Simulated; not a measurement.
# The cost of calculations on C3H6Al

C3H6Al has 10 atoms, and is taken here with a charge of +1 and with spin multiplicity 1. A run at the CCSD(T)/def2-TZVPP level (219 basis functions) needed 86 s, on 2 threads of an Intel Xeon at 2.5 GHz. Every run below took under five minutes.

Neighbour distances: Al–C 1.87 Å, C–C 1.35 to 1.48 Å, Al–H 1.56 Å, C–H 1.09 to 1.10 Å. Single points, computed with an electronic-structure code. Settings: def2-TZVPP (219 functions). Each one ran with 2 threads of an Intel Xeon at 2.5 GHz.

| Method | Energy (hartree) | Correlation energy (hartree) | HOMO–LUMO gap (eV) | Wall time | Notes |
| --- | --- | --- | --- | --- | --- |
| PBE-D4 | −359.80067 | – | – | 4.5 s |  |
| r²SCAN-D4 | −359.99461 | – | – | 8.0 s |  |
| B3LYP-D4 | −360.13870 | – | – | 6.5 s |  |
| PBE0-D4 | −359.83891 | – | 5.84 | 6.0 s |  |
| ωB97M-V | −360.01679 | – | – | 14 s |  |
| CCSD(T) | −359.39465 | −0.61025 | – | 86 s | 8 frozen orbitals |

At the same numerical settings on the same kind of machine, r²SCAN-D4 took about 1.8 times as long as PBE-D4, ωB97M-V about 3.0 times and CCSD(T) about 19 times.

The CCSD(T) run was launched with `dft run in.yaml --threads 2 --pin off --events-out ev --progress --plain --max-ram 4352MiB`.

Each time is the wall time of a single run on a shared host, where other jobs can slow it. The program was a development build of December 2026, and later builds may differ in speed. Unless noted, its times include a search for a lower state from other starts. The results hold for the settings shown, and need not be converged.
